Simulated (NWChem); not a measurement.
# CH5B2O at 3 levels of theory: results, times and hardware

CH5B2O (SMILES BO[B]C) has 9 atoms, and is taken here as neutral and with spin multiplicity 2. A run at the B3LYP/6-31G* level (70 basis functions) finished in 87 s in NWChem, on 1 thread of an Intel Xeon Platinum 8259CL (Cascade Lake). Every run below took under five minutes.

Neighbour distances: B–O 1.26 to 1.32 Å, B–C 1.58 Å, C–H 1.09 Å, B–H 1.18 Å. Single points with forces, computed with NWChem 7.3.0. Settings: unrestricted.
- HF (3-21G, 46 functions): 3.9 s on 1 thread of an Intel Xeon Platinum 8259CL (Cascade Lake); energy −164.12073 hartree
- B3LYP (6-31G*, 70 functions; Cartesian functions): 87 s on 1 thread of an Intel Xeon Platinum 8259CL (Cascade Lake); energy −166.04643 hartree, dipole 1.13 D
- PBE0 (def2-SVP): 65 s on 1 thread of an Intel Xeon Platinum 8488C (Sapphire Rapids); energy −165.70871 hartree

No ratio to HF/3-21G is drawn for B3LYP/6-31G* or PBE0/def2-SVP, since the runs differ in hardware or settings.

The B3LYP/6-31G* run was launched with `nwchem input.nw > input.out`.

Times are wall-clock times, each measured once on a shared host, where other jobs can slow it. The results hold for the settings shown, and need not be converged.
